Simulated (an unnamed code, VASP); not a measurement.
# LiSi16 at 2 levels of theory: results, times and hardware

The system is a supercell of composition LiSi16. A relaxation of the atoms at the r²SCAN level (17 atoms, 2×2×2 k mesh) finished in 1.8 min in the unnamed code, on 2 threads of an Arm Neoverse V2.

Starting cell: 17 atoms, edges of 7.679 Å, angles of 60°, 18.84 Å³ per atom. Relaxation of the atoms, computed with the unnamed code. Settings: plane waves to 500 eV with PAW (an earlier set); a 2×2×2 k mesh; spin-polarised. r²SCAN took 1.8 min on 2 threads of an Arm Neoverse V2. Result: no gap.

Starting cell: 17 atoms, edges of 7.679 Å, angles of 60°, 18.84 Å³ per atom. Its atoms' positions may differ from those above. Relaxation of the atoms, run with VASP 6.6.1. Further output: populations. Settings: plane waves to 520 eV with PAW (Li_sv, Si); a 2×2×2 k mesh; spin-polarised; PBEsol. Result: no gap.

The r²SCAN run was launched with `dft run input.yaml --threads 2 --pin off --max-ram 5120MiB --backend cpu --events-out ev --progress --plain --runs-dir out`.

Times are wall-clock times, each measured once on a host shared with other jobs, which makes it rough. The times of the unnamed code are those of a development build of December 2026. The 2×2×2 mesh is coarse, and a denser one would cost more. Some runs may not have reached the lowest state. The results hold for the settings shown, and need not be converged.
